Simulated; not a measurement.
# The cost of calculations on C6H16F2N2Zr

C6H16F2N2Zr has 27 atoms, and is taken here with a charge of −1 and with spin multiplicity 2. A run at the BHLYP-D3(BJ)-ATM/x2c-TZVPPall level (613 basis functions) finished in 12 s, on one NVIDIA H100 GPU and 11 threads of an AMD EPYC 7R13 (Zen 3).

Neighbour distances include: Zr–F 1.93 Å, Zr–N 2.02 to 2.03 Å, Zr–C 2.89 to 3.12 Å, C–N 1.44 to 1.45 Å. Single point with forces, run with an electronic-structure code. Settings: x2c-TZVPPall (613 functions); unrestricted. BHLYP-D3(BJ)-ATM took 12 s on one NVIDIA H100 GPU and 11 threads of an AMD EPYC 7R13 (Zen 3). Result: energy −4146.35098 hartree.

Another geometry was used too. Neighbour distances include: Zr–F 1.91 to 1.98 Å, Zr–N 1.95 to 2.02 Å, Zr–C 2.94 to 3.11 Å, C–N 1.46 to 1.51 Å. The geometry need not be a minimum. Single point, run with an electronic-structure code. Settings: cc-pVTZ-DK (601 functions); unrestricted. r²SCANh took 12 s on one NVIDIA H100 GPU and 11 threads of an AMD EPYC 7R13 (Zen 3). Result: energy −4146.18301 hartree.

The BHLYP-D3(BJ)-ATM/x2c-TZVPPall run was launched with `dft run in.yaml --threads 11 --pin off --events-out ev --progress --plain --max-ram 120832MiB --backend cuda --devices 0, --max-vram 75GiB`.

Each time is the wall time of a single run on a shared host, where other jobs can slow it. The program was a development build of December 2026, and later builds may differ in speed. Unless noted, its times include a search for a lower state from other starts. Results belong to these settings; their convergence is not shown here.
